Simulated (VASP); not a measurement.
# The cost of calculations on MgSi23HO48

The system is a supercell of composition MgSi23HO48. A run at the r²SCAN level (73 atoms, 1×1×1 k mesh) needed 14 min in VASP, on one NVIDIA H100 GPU and 4 MPI ranks on an AMD EPYC 7R13 (Zen 3).

Cell: 73 atoms, edges of 10.042, 10.042 and 11.019 Å, angles of 90°, 90° and 120°, 13.18 Å³ per atom. Single points with forces, stress and populations, run with VASP 6.6.1. Settings: a 1×1×1 k mesh; spin-polarised; total moment held.

| Method | Basis | Pressure (GPa) | Largest force (eV/Å) | Net moment (μB) | Wall time | Hardware |
| --- | --- | --- | --- | --- | --- | --- |
| PBE | PAW (H, Mg, O, Si), 520 eV | 0.8 | 0.104 | 1.00 | 2.4 min | 1 × NVIDIA H100 + 1 MPI rank, AMD EPYC 7R13 (Zen 3) |
| r²SCAN | PAW (H, Mg, O, Si), 580 eV | −4.5 | 0.347 | 1.00 | 14 min | 1 × NVIDIA H100 + 4 MPI ranks, AMD EPYC 7R13 (Zen 3) |

No ratio is drawn from the two times, since the runs differ in hardware and settings. The time of r²SCAN includes a first step with PBE, which took 6.2 min. A busy host probably lengthened the runs of PBE and r²SCAN.

Each step of the r²SCAN run was launched with `mpirun -np 4 vasp_gam > vasp.out`.

Times are wall-clock times, each measured once on a host shared with other jobs, which makes it rough. Other jobs may have used the GPU too. The 1×1×1 mesh is coarse, and a denser one would cost more. The results hold for the settings shown, and need not be converged.
